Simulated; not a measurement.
# SiNO at 12 levels of theory: results, times and hardware

SiNO has 3 atoms, and is taken here as neutral and with spin multiplicity 4, which need not be its ground state. A run at the CCSD(T)/def2-QZVPP level (184 basis functions) took 2.5 min, on 4 threads of an Arm Neoverse V1. Every run below took under five minutes.

Neighbour distances: Si–O 1.71 Å, N–O 1.29 Å. Single points, run with an electronic-structure code.

| Method | Basis | Energy (hartree) | Correlation energy (hartree) | Dipole (D) | Wall time | Hardware | Notes |
| --- | --- | --- | --- | --- | --- | --- | --- |
| PBE | cc-pVDZ (46 functions) | −419.02793 | – | – | 2.4 s | 1 thread, Arm Neoverse V1 | unrestricted |
| r²SCAN | cc-pVDZ (46 functions) | −419.21892 | – | 1.10 | 6.5 s | 1 thread, Arm Neoverse V1 | unrestricted; also forces |
| HF | cc-pVDZ (46 functions) | −418.14349 | – | – | 0.90 s | 1 thread, Arm Neoverse V1 | unrestricted |
| B3LYP | cc-pVDZ (46 functions) | −419.32548 | – | – | 1.5 s | 1 thread, Arm Neoverse V1 | unrestricted |
| r²SCANh | cc-pVDZ (46 functions) | −419.20855 | – | – | 6.0 s | 1 thread, Arm Neoverse V1 | unrestricted |
| ωB97M-V | cc-pVDZ (46 functions) | −419.25647 | – | 1.62 | 7.5 s | 1 thread, Arm Neoverse V1 | unrestricted; also forces |
| PBE-QIDH | cc-pVDZ (46 functions) | −418.89621 | – | – | 2.4 s | 1 thread, Arm Neoverse V1 | 7 frozen orbitals; unrestricted |
| RPA@PBE | cc-pVDZ (46 functions) | −418.68807 | −0.59380 | – | 5.0 s | 1 thread, Arm Neoverse V1 | 7 frozen orbitals; unrestricted |
| FIC-NEVPT4(SD)(15,9) | STO-3G (19 functions) | −413.72447 | – | – | 1.6 s | 1 thread, Arm Neoverse V1 | frozen core; restricted open-shell; scalar-relativistic |
| CCSD(T) | cc-pVDZ (46 functions) | −418.52794 | −0.38445 | – | 8.0 s | 1 thread, Arm Neoverse V1 | 7 frozen orbitals; unrestricted; also forces |
| CCSD(T) | def2-TZVPP (104 functions) | −418.67986 | −0.48207 | – | 17 s | 1 × NVIDIA H100 + 2 threads, AMD EPYC 7R13 (Zen 3) | 7 frozen orbitals; unrestricted |
| CCSD(T) | def2-QZVPP (184 functions) | −418.72731 | −0.51526 | – | 2.5 min | 4 threads, Arm Neoverse V1 | 7 frozen orbitals; unrestricted |
| CCSDT(Q) | cc-pVDZ (46 functions) | −418.53039 | −0.38689 | – | 52 s | 1 thread, Arm Neoverse V1 | 7 frozen orbitals; unrestricted |

No ratio to PBE/cc-pVDZ is drawn for the higher levels, because of different hardware or settings or searches for a lower state. CCSDT(Q)/cc-pVDZ lies 2.45 millihartree below CCSD(T)/cc-pVDZ. A busy host probably lengthened the run of CCSD(T)/def2-TZVPP.

Another geometry was used too. Neighbour distances: Si–O 1.73 Å, N–O 1.29 Å. The geometry need not be a minimum. Single points, computed with an electronic-structure code. Settings: unrestricted. Each run used 1 thread of an Arm Neoverse V1.

| Method | Basis | Energy (hartree) | Correlation energy (hartree) | Wall time | Notes |
| --- | --- | --- | --- | --- | --- |
| PBE | cc-pVDZ (46 functions) | −419.02960 | – | 2.3 s |  |
| MP2 | STO-3G (19 functions) | −413.18132 | −0.08021 | 0.21 s | 7 frozen orbitals |

No cost ratio is given, since the runs differ in settings.

The CCSD(T)/def2-QZVPP run was launched with `dft run in.yaml --threads 4 --pin off --events-out ev --progress --plain --max-ram 9574MiB`.

Times are wall-clock times, each measured once on a host shared with other jobs, which makes it rough. Other jobs may have used the GPU too. The times of the program are those of a development build of December 2026. Unless noted, its times include a search for a lower state from other starts. Results belong to these settings; their convergence is not shown here.
